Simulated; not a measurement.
# The cost of calculations on RbLaSn3

The system is a crystal of composition RbLaSn3. A run at the r²SCAN level (5 atoms, 6×6×6 k mesh) needed 2.6 min, on 1 thread of an Intel Xeon at 2.5 GHz (Skylake/Cascade Lake). Every run below took under ten minutes.

Cell: 5 atoms, space group Cm, edges of 5.588, 5.588 and 6.733 Å, angles of 99.5°, 99.5° and 105.9°, 38.90 Å³ per atom. Single points with forces and stress, computed with an electronic-structure code. Settings: a 6×6×6 k mesh; no spin polarisation. Hardware for each run: 1 thread of an Intel Xeon at 2.5 GHz (Skylake/Cascade Lake).

| Method | Basis | Gap (eV) | Pressure (GPa) | Largest force (eV/Å) | Wall time | Notes |
| --- | --- | --- | --- | --- | --- | --- |
| PBE | PAW, 420 eV | none | 0.0 | 0.002 | 6.0 min | also bands on a path, DOS, Bader charges, populations and fields on a grid |
| r²SCAN | PAW, 500 eV | none | −0.5 | 0.282 | 2.6 min |  |

No cost ratio is given, since the runs differ in settings.

The r²SCAN run was launched with `dft run input.yaml --threads 1 --pin off --max-ram 2560MiB --backend cpu --events-out ev --progress --plain --runs-dir out`.

Times are wall-clock times, each measured once on a shared host, where other jobs can slow it. The program was a development build of December 2026, and later builds may differ in speed. Results belong to these settings; their convergence is not shown here.
